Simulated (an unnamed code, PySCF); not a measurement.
How long does CCSD(T) take for CH4AlBrO?

CH4AlBrO (SMILES [CH3][Al]([OH])[Br]) has 8 atoms, and is taken here as neutral and with spin multiplicity 1. A run at the CCSD(T)/def2-TZVPP level (208 basis functions) needed 65 s in the unnamed code, on 4 threads of an Arm Neoverse V2.

Neighbour distances include: Al–Br 2.27 Å, Al–O 1.69 Å, Al–C 1.93 Å, O–H 0.96 Å. Single points, computed with the unnamed code. Each run used 4 threads of an Arm Neoverse V2.

Method     Basis                       Energy (hartree)  Correlation energy (hartree)  HOMO–LUMO gap (eV)  Dipole (D)  Wall time  Notes
LDA        def2-TZVPP (208 functions)  −2926.98682       –                             5.79                –           0.90 s
revPBE-D4  def2-TZVPP (208 functions)  −2932.22232       –                             5.92                –           1.4 s
B97M-V     def2-TZVPP (208 functions)  −2931.98120       –                             6.45                –           7.0 s
r²SCAN-D4  def2-TZVPP (208 functions)  −2932.42430       –                             6.64                0.81        3.6 s      also forces
BHLYP-D4   def2-TZVPP (208 functions)  −2932.46533       –                             9.82                –           2.2 s
HSE06-D4   def2-TZVPP (208 functions)  −2931.97783       –                             7.21                –           2.3 s
PBE0-D4    def2-TZVPP (208 functions)  −2931.98558       –                             7.98                –           2.1 s
B2PLYP     def2-TZVPP (208 functions)  −2931.94114       –                             –                   –           3.6 s      16 frozen orbitals
MP2        def2-QZVPP (393 functions)  −2930.78947       −1.12493                      –                   –           12 s       16 frozen orbitals
RPA@PBE    def2-TZVPP (208 functions)  −2930.76146       −1.20660                      –                   –           4.1 s      16 frozen orbitals
CCSD(T)    def2-TZVPP (208 functions)  −2930.42392       −0.82146                      –                   –           65 s       16 frozen orbitals

On like hardware and at like settings, B2PLYP/def2-TZVPP took about 2.5 times as long as revPBE-D4/def2-TZVPP, RPA@PBE/def2-TZVPP about 2.8 times and CCSD(T)/def2-TZVPP about 45 times. No ratio to revPBE-D4/def2-TZVPP is drawn for r²SCAN-D4/def2-TZVPP or MP2/def2-QZVPP, since the runs differ in settings.

Neighbour distances include: Al–Br 2.27 Å, Al–O 1.69 Å, Al–C 1.93 Å, O–H 0.96 Å. Single points, computed with PySCF 2.14.0.

Method     Basis                      Energy (hartree)  HOMO–LUMO gap (eV)  Dipole (D)  Notes
PBE        def2-SVPD (140 functions)  −2931.33411       5.67                0.76        also forces
HF         def2-SVP (98 functions)    −2929.05796       13.91               0.67        also forces
PBE0       def2-SVP (98 functions)    −2931.43982       8.03                0.75        also forces
B2PLYP     def2-TZVP (171 functions)  −2931.93433       –                   –           16 frozen orbitals
G₀W₀@BP86  6-31G* (86 functions)      –                 11.47               –

The GW gap is that between quasiparticle levels.

The CCSD(T)/def2-TZVPP run was launched with:
    dft run in.yaml --threads 4 --pin off --events-out ev --progress --plain --max-ram 10444MiB

Each time is the wall time of a single run on a shared host, where other jobs can slow it. The times of the unnamed code are those of a development build of December 2026. Unless noted, its times include a search for a lower state from other starts. The results hold for the settings shown, and need not be converged.
